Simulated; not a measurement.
# The cost of calculations on C2H5BrO2

C2H5BrO2 (SMILES COC(O)Br) has 10 atoms, and is taken here as neutral and with spin multiplicity 1. A run at the CCSD(T)/def2-TZVPP level (242 basis functions) took 4.1 min, on 4 threads of an Arm Neoverse V2. Every run below took under five minutes.

Neighbour distances: C–Br 1.97 Å, C–O 1.37 to 1.42 Å, O–H 0.97 Å, C–H 1.09 to 1.10 Å. Single points, computed with an electronic-structure code. Each run used 4 threads of an Arm Neoverse V2.

| Method | Basis | Energy (hartree) | Correlation energy (hartree) | HOMO–LUMO gap (eV) | Dipole (D) | Wall time | Notes |
| --- | --- | --- | --- | --- | --- | --- | --- |
| LDA | def2-TZVPP (242 functions) | −2798.54828 | – | 5.35 | – | 1.2 s |  |
| revPBE-D4 | def2-TZVPP (242 functions) | −2803.63894 | – | 5.47 | – | 2.0 s |  |
| B97M-V | def2-TZVPP (242 functions) | −2803.39942 | – | 6.22 | – | 9.0 s |  |
| r²SCAN-D4 | def2-TZVPP (242 functions) | −2803.77552 | – | 6.02 | 2.62 | 4.9 s | also forces |
| HSE06-D4 | def2-TZVPP (242 functions) | −2803.35617 | – | 7.10 | – | 3.3 s |  |
| LC-ωPBE | def2-TZVPP (242 functions) | −2803.41839 | – | 13.04 | – | 2.5 s |  |
| PBE0-D4 | def2-TZVPP (242 functions) | −2803.36328 | – | 7.89 | – | 3.1 s |  |
| PBE-QIDH | def2-TZVPP (242 functions) | −2803.01616 | – | – | – | 6.0 s | 13 frozen orbitals |
| MP2 | def2-QZVPP (467 functions) | −2802.40399 | −1.47539 | – | – | 24 s | 13 frozen orbitals |
| RPA@PBE | def2-TZVPP (242 functions) | −2802.50392 | −1.69864 | – | – | 5.5 s | 13 frozen orbitals |
| CCSD(T) | def2-TZVPP (242 functions) | −2802.03279 | −1.16421 | – | – | 4.1 min | 13 frozen orbitals |

With matching settings and hardware, PBE-QIDH/def2-TZVPP took about 5.0 times as long as LDA/def2-TZVPP, RPA@PBE/def2-TZVPP about 4.6 times and CCSD(T)/def2-TZVPP about 210 times. No ratio to LDA/def2-TZVPP is drawn for r²SCAN-D4/def2-TZVPP or MP2/def2-QZVPP, since the runs differ in settings.

The CCSD(T)/def2-TZVPP run was launched with `dft run in.yaml --threads 4 --pin off --events-out ev --progress --plain --max-ram 10444MiB`.

Each time is the wall time of a single run on a host shared with other jobs, which makes it rough. The times of the program are those of a development build of December 2026. Unless noted, its times include a search for a lower state from other starts. The results hold for the settings shown, and need not be converged.
